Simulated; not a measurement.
# C9H18CuN3 at 3 levels of theory: results, times and hardware

C9H18CuN3 has 31 atoms, and is taken here as neutral and with spin multiplicity 3, which need not be its ground state. A run at the PBE0-D4/def2-TZVP level (525 basis functions) took 10 s, on one NVIDIA H100 GPU and 2 threads of an AMD EPYC 7R13 (Zen 3).

Neighbour distances include: Cu–N 2.05 Å, Cu–C 1.79 to 2.45 Å, C–N 1.19 to 1.44 Å, C–C 1.51 to 1.54 Å. Single points, computed with an electronic-structure code. Settings: def2-TZVP (525 functions); unrestricted; no search from other starts; density fitting. Hardware for each run: one NVIDIA H100 GPU and 2 threads of an AMD EPYC 7R13 (Zen 3).

| Method | Energy (hartree) | Wall time | Notes |
| --- | --- | --- | --- |
| PBE-D4 | −2157.78288 | 7.5 s | started from an earlier run |
| r²SCAN-D4 | −2158.36224 | 10 s | started from an earlier run |
| PBE0-D4 | −2157.80554 | 10 s |  |

No ratio to PBE-D4 is drawn for r²SCAN-D4 or PBE0-D4, because of different settings or a start from an earlier run.

The PBE0-D4 run was launched with `dft run in.yaml --threads 2 --pin off --events-out ev --progress --plain --max-ram 32768MiB --backend cuda --devices 0, --max-vram 18GiB`.

Times are wall-clock times, each measured once on a shared host, where other jobs can slow it. Other jobs may have used the GPU too. The program was a development build of December 2026, and later builds may differ in speed. The results hold for the settings shown, and need not be converged.
